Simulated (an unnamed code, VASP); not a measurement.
# K3LuP2 at 2 levels of theory: results, times and hardware

The system is a crystal of composition K3LuP2. A relaxation of cell and atoms at the r²SCAN+rVV10 level (6 atoms, 6×6×4 k mesh) finished in 79 s in the unnamed code, on 2 threads of an Arm Neoverse V1.

Starting cell: 6 atoms, space group P-3m1, edges of 4.789, 4.789 and 7.804 Å, angles of 90°, 90° and 120°, 25.83 Å³ per atom. Relaxation of cell and atoms, run with the unnamed code. Settings: plane waves to 500 eV with PAW; a 6×6×4 k mesh; no spin polarisation. r²SCAN+rVV10 took 79 s on 2 threads of an Arm Neoverse V1. Result: relaxed volume 25.65 Å³/atom, gap 1.19 eV.

The cell is the same as at the start above. Single point with forces and stress, computed with VASP 6.6.1. Settings: plane waves to 600 eV with PAW (K_sv, Lu, P); a 6×6×4 k mesh; no spin polarisation; PBEsol with 1 MPI rank on an Intel Xeon. Result: gap 0.88 eV, pressure 0.2 GPa, largest force 0.013 eV/Å.

The r²SCAN+rVV10 run was launched with `dft run input.yaml --threads 2 --pin off --max-ram 2211MiB --backend cpu --events-out ev --progress --plain --runs-dir out`.

Each time is the wall time of a single run on a shared host, where other jobs can slow it. The unnamed code was a development build of December 2026, and later builds may differ in speed. Gaps are read on the k mesh, which can miss the band edges. The results hold for the settings shown, and need not be converged.
